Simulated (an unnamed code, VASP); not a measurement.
The cost of calculations on Al10N10

The system is a slab of composition Al10N10. A run at the HSE06 level (20 atoms, 4×3×1 k mesh) needed 95 min in VASP, with 1 MPI rank on an Intel Xeon.

Cell: 20 atoms, edges of 3.096, 4.378 and 26.930 Å, angles of 90°. Single points with forces and stress, run with VASP 6.6.1. Settings: plane waves to 520 eV with PAW (Al, N); no spin polarisation.

Method  k mesh  Gap (eV)  Largest force (eV/Å)  Wall time  Hardware                                               Notes
PBEsol  6×4×1   2.76      0.019                 21 min     1 MPI rank, Intel Xeon Platinum 8259CL (Cascade Lake)  also fields on a grid
r²SCAN  4×3×1   3.29      0.234                 40 min     1 MPI rank, Intel Xeon Platinum 8259CL (Cascade Lake)  also fields on a grid
HSE06   4×3×1   4.02      0.265                 95 min     1 MPI rank, Intel Xeon                                 PRECFOCK = Fast

No ratio to PBEsol is drawn for r²SCAN or HSE06, since the runs differ in hardware or settings. The times of r²SCAN and HSE06 include a first step with PBE, which took 5.8 min and 4.2 min.

The cell is the same as above. Single points with forces, populations and analysis of states, run with the unnamed code. Settings: a 4×3×1 k mesh; no spin polarisation. Each run used one NVIDIA GB300 GPU and 8 threads of an Arm Neoverse V2.

Method  Basis        Gap (eV)  Largest force (eV/Å)
r²SCAN  PAW, 500 eV  3.30      0.243
HSE06   PAW, 420 eV  4.03      0.261

Another structure of this composition, at the start: 20 atoms, edges of 3.104, 4.970 and 25.648 Å, angles of 90°. Relaxation of the atoms, run with the unnamed code. Settings: plane waves to 500 eV with PAW (an earlier set); a 7×5×1 k mesh; no spin polarisation. r²SCAN+rVV10 result: gap 3.19 eV.

Each step of the HSE06 (VASP) run was launched with:
    mpirun -np 1 vasp_std > vasp.out

Times are wall-clock times, each measured once on a host shared with other jobs, which makes it rough. Gaps lie between the cell's highest filled and lowest empty level on the k mesh. The results hold for the settings shown, and need not be converged.
